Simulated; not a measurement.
# What PBE0 and HSE06 cost for Si20H30

The system is a periodic cell of composition Si20H30. A run at the HSE06 level (50 atoms, 1×1×1 k mesh) finished in 42 s, on one NVIDIA GB300 GPU and 8 threads of an Arm Neoverse V2. Every run below took under a minute.

Cell: 50 atoms, edges of 19.600 Å, angles of 90°. Single points with forces, populations and analysis of states, computed with an electronic-structure code. Settings: plane waves to 420 eV with PAW; a 1×1×1 k mesh; no spin polarisation. Each one ran with one NVIDIA GB300 GPU and 8 threads of an Arm Neoverse V2.
- HSE06: 42 s; gap 4.86 eV, largest force 0.317 eV/Å
- PBE0: 38 s; gap 5.58 eV, largest force 0.314 eV/Å

No cost ratio is given, because of a GPU on a shared host.

The HSE06 run was launched with `dft run in.yaml --threads 8 --pin off --max-ram 76000MiB --runs-dir r --events-out ev --progress --plain --backend cuda --devices 0,`.

Each time is the wall time of a single run on a shared host, where other jobs can slow it. Other jobs may have used the GPU too. The times of the program are those of a development build of December 2026. Gaps lie between the cell's highest filled and lowest empty level on the k mesh. The results hold for the settings shown, and need not be converged.
